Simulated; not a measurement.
# WH2O2ClF3 at 2 levels of theory: results, times and hardware

WH2O2ClF3 has 9 atoms, and is taken here with a charge of +1 and with spin multiplicity 2. A run at the PBE0/def2-SVPD level (193 basis functions) took 78 s, on 2 threads of an Arm Neoverse V2.

Neighbour distances: W–Cl 2.28 Å, W–F 1.86 to 1.90 Å, W–O 1.85 Å, O–H 0.96 Å. Single point, run with an electronic-structure code. Settings: def2-SVPD (193 functions); unrestricted; core potential. PBE0 took 78 s on 2 threads of an Arm Neoverse V2. Result: energy −977.22242 hartree.

Another geometry was used too. Neighbour distances: W–Cl 2.27 Å, W–F 1.86 to 1.90 Å, W–O 1.85 Å, O–H 0.96 Å. Single point with forces, run with an electronic-structure code. Settings: def2-SVP (130 functions); unrestricted; core potential. RPBE-D3(BJ)-ATM took 22 s on 4 threads of an Arm Neoverse V2. Result: energy −977.87508 hartree.

The PBE0/def2-SVPD run was launched with `dft run input.yaml --threads 2 --pin off --max-ram 6090MiB --events-out events.jsonl --progress --plain --runs-dir runs`.

Each time is the wall time of a single run on a shared host, where other jobs can slow it. The program was a development build of December 2026, and later builds may differ in speed. Unless noted, its times include a search for a lower state from other starts. The results hold for the settings shown, and need not be converged.
